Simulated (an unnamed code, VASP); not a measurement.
The cost of calculations on KLaSe2

The system is a crystal of composition KLaSe2. A relaxation of cell and atoms at the r²SCAN+rVV10 level (8 atoms, 6×4×4 k mesh) needed 2.9 min in the unnamed code, on 4 threads of an Arm Neoverse V1.

Starting cell: 8 atoms, space group Pmmn, edges of 4.370, 6.159 and 9.261 Å, angles of 90°, 31.16 Å³ per atom. Relaxation of cell and atoms, computed with the unnamed code. Further output: fields on a grid. Settings: plane waves to 500 eV with PAW; a 6×4×4 k mesh; no spin polarisation. r²SCAN+rVV10 took 2.9 min on 4 threads of an Arm Neoverse V1. Result: relaxed volume 31.65 Å³/atom, gap 2.48 eV.

The cell is the same as at the start above. Single point with forces, stress and fields on a grid, run with VASP 6.6.1. Settings: plane waves to 520 eV with PAW (K_sv, La, Se); a 4×4×2 k mesh; no spin polarisation; PBEsol. Result: gap 2.08 eV, pressure 0.0 GPa, largest force 0.006 eV/Å.

The r²SCAN+rVV10 run was launched with:
    dft run input.yaml --threads 4 --pin off --max-ram 4608MiB --backend cpu --events-out ev --progress --plain --runs-dir out

Times are wall-clock times, each measured once on a host shared with other jobs, which makes it rough. The times of the unnamed code are those of a development build of December 2026. Gaps are read on the k mesh, which can miss the band edges. Results belong to these settings; their convergence is not shown here.
